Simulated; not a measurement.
C2H4BeF: results and run times by method

C2H4BeF (SMILES [BeH][CH2][CH+]F) has 8 atoms, and is taken here with a charge of +1 and with spin multiplicity 1. A run at the CCSD(T)/def2-TZVP level (136 basis functions) took 52 s, on 1 thread of an Arm Neoverse N1.

Neighbour distances include: C–F 1.28 Å, C–C 1.38 Å, Be–C 1.80 Å, C–H 1.10 to 1.11 Å. Single points, computed with an electronic-structure code. Each run used 1 thread of an Arm Neoverse N1.

Method   Basis                       Energy (hartree)  Correlation energy (hartree)  HOMO–LUMO gap (eV)  Wall time  Notes
PBE0     def2-TZVPD (172 functions)  −192.72639        –                             5.69                9.3 s      also forces
CCSD(T)  def2-TZVP (136 functions)   −192.58295        −0.67182                      –                   52 s       3 frozen orbitals

No ratio is drawn from the two times, since the runs differ in settings.

Another geometry was used too. Neighbour distances include: C–F 1.29 Å, C–C 1.36 Å, Be–C 1.82 Å, C–H 1.09 to 1.10 Å. Single point, computed with an electronic-structure code. Settings: def2-SVP (71 functions); no search from other starts. r²SCAN-D4 took 2.7 s on 1 thread of an Arm Neoverse N1. Result: energy −192.61406 hartree.

The CCSD(T)/def2-TZVP run was launched with:
    dft run input.yaml --threads 1 --pin off --max-ram 2610MiB --events-out events.jsonl --progress --plain --runs-dir runs

Times are wall-clock times, each measured once on a shared host, where other jobs can slow it. The times of the program are those of a development build of December 2026. Unless noted, its times include a search for a lower state from other starts. Results belong to these settings; their convergence is not shown here.
